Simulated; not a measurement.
# Timings for C6H5Br: r²SCAN, CCSD(T) and more

C6H5Br (SMILES C=C1C=C(Br)C1=C) has 12 atoms, and is taken here as neutral and with spin multiplicity 1. A run at the CCSD(T)/def2-SVP level (141 basis functions) took 37 s, on 4 threads of an Arm Neoverse V1. Every run below took under a minute.

Neighbour distances: C–Br 1.85 Å, C–C 1.33 to 1.51 Å, C–H 1.09 Å. Single points, run with an electronic-structure code. Each one ran with 4 threads of an Arm Neoverse V1.

| Method | Basis | Energy (hartree) | Correlation energy (hartree) | Wall time | Notes |
| --- | --- | --- | --- | --- | --- |
| MP2 | def2-TZVPP (304 functions) | −2803.72977 | −1.21564 | 12 s | 15 frozen orbitals |
| CCSD(T) | def2-SVP (141 functions) | −2803.03575 | −1.09193 | 37 s | 15 frozen orbitals |

No cost ratio is given, since the runs differ in settings.

Another geometry was used too. Neighbour distances: C–Br 1.87 Å, C–C 1.32 to 1.50 Å, C–H 1.07 to 1.08 Å. Single point, computed with an electronic-structure code. Settings: def2-SVP (141 functions); no search from other starts. r²SCAN-D4 took 2.3 s on 4 threads of an Arm Neoverse V1. Result: energy −2805.07496 hartree.

The CCSD(T)/def2-SVP run was launched with `dft run input.yaml --threads 4 --pin off --max-ram 7830MiB --events-out events.jsonl --progress --plain --runs-dir runs`.

Each time is the wall time of a single run on a shared host, where other jobs can slow it. The program was a development build of December 2026, and later builds may differ in speed. Unless noted, its times include a search for a lower state from other starts. Results belong to these settings; their convergence is not shown here.
